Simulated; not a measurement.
# The cost of calculations on In31SbAs31

The system is a supercell of composition In31SbAs31 with a charge of −1 per cell. A run at the r²SCAN level (63 atoms, 1×1×1 shifted k mesh) needed 20 s, on one NVIDIA H100 GPU and 4 threads of an AMD EPYC 7R13 (Zen 3). Every run below took under a minute.

Cell: 63 atoms, edges of 12.175 Å, angles of 90°, 28.64 Å³ per atom. Single point with forces, populations, fields on a grid and analysis of states, computed with an electronic-structure code. Settings: plane waves to 500 eV with PAW; a 1×1×1 shifted k mesh; no spin polarisation; symmetry off. r²SCAN took 20 s on one NVIDIA H100 GPU and 4 threads of an AMD EPYC 7R13 (Zen 3). Result: gap 0.43 eV, largest force 0.115 eV/Å.

Starting cell: 63 atoms, edges of 12.175 Å, angles of 90°, 28.64 Å³ per atom. Its atoms' positions may differ from those above. Relaxation of the atoms, run with an electronic-structure code. Further output: populations. Settings: plane waves to 420 eV with PAW; a 1×1×1 shifted k mesh; no spin polarisation; symmetry off. PBEsol took 37 s on one NVIDIA H100 GPU and 4 threads of an AMD EPYC 7R13 (Zen 3). Result: gap 0.42 eV.

The r²SCAN run was launched with `dft run in.yaml --threads 4 --pin off --max-ram 61750MiB --runs-dir r --events-out ev --progress --plain --backend cuda --devices 0, --max-vram 37GiB`.

Times are wall-clock times, each measured once on a shared host, where other jobs can slow it. Other jobs may have used the GPU too. The times of the program are those of a development build of December 2026. Gaps lie between the cell's highest filled and lowest empty level on the k mesh. The results hold for the settings shown, and need not be converged.
